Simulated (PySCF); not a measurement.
# C6H9FO2 at 2 levels of theory: results, times and hardware

C6H9FO2 (SMILES C=CC1(F)COCCO1) has 18 atoms, and is taken here as neutral and with spin multiplicity 1. An NMR calculation at the PBE0/pcSseg-1 level (198 basis functions) needed 59 s in PySCF, on 1 thread of an Arm Neoverse N1.

Neighbour distances: C–F 1.39 Å, C–O 1.38 to 1.42 Å, C–C 1.33 to 1.53 Å, C–H 1.09 to 1.11 Å. NMR calculations, run with PySCF 2.14.0 (with in-house routines). Settings: pcSseg-1 (198 functions); density fitting. Each one ran with 1 thread of an Arm Neoverse N1.
- PBE0 (continuum solvent, dichloromethane): 59 s; mean C shielding 87.5 ppm, mean H shielding 26.74 ppm, HOMO–LUMO gap 7.10 eV
- ωB97X-D: 72 s; mean C shielding 87.4 ppm, mean H shielding 27.04 ppm, HOMO–LUMO gap 10.85 eV

No cost ratio is given, since the runs differ in settings.

Times are wall-clock times, each measured once on a shared host, where other jobs can slow it. The results hold for the settings shown, and need not be converged.
